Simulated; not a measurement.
Timings for BSiN2H3: r²SCAN, CCSD(T) and more

BSiN2H3 (SMILES [BH-]#[N+][Si-]=[NH2+]) has 7 atoms, and is taken here as neutral and with spin multiplicity 1. A run at the CCSD(T)/def2-TZVP level (148 basis functions) finished in 48 s, on 1 thread of an Intel Xeon at 2.5 GHz (Skylake/Cascade Lake). Every run below took under a minute.

Neighbour distances: Si–N 1.72 to 1.73 Å, B–N 1.25 Å, N–H 1.01 Å, B–H 1.14 Å. Single points, computed with an electronic-structure code. Each run used 1 thread of an Intel Xeon at 2.5 GHz (Skylake/Cascade Lake).

Method     Basis                    Energy (hartree)  Wall time  Notes
r²SCAN-D4  def2-SVP (75 functions)  −425.38394        4.5 s      no search from other starts
HF         STO-3G (27 functions)    −419.22968        0.85 s

No ratio is drawn from the two times, since the runs differ in settings. A busy host probably lengthened the run of r²SCAN-D4/def2-SVP.

Another geometry was used too. Neighbour distances: Si–N 1.72 to 1.74 Å, B–N 1.26 Å, N–H 1.01 to 1.02 Å, B–H 1.18 Å. Single point, run with an electronic-structure code. Settings: def2-TZVP (148 functions). CCSD(T) (8 frozen orbitals) took 48 s on 1 thread of an Intel Xeon at 2.5 GHz (Skylake/Cascade Lake). Result: energy −425.01916 hartree, correlation energy −0.64748 hartree.

The CCSD(T)/def2-TZVP run was launched with:
    dft run input.yaml --threads 1 --pin off --max-ram 2610MiB --events-out events.jsonl --progress --plain --runs-dir runs

Times are wall-clock times, each measured once on a host shared with other jobs, which makes it rough. The times of the program are those of a development build of December 2026. Unless noted, its times include a search for a lower state from other starts. Results belong to these settings; their convergence is not shown here.
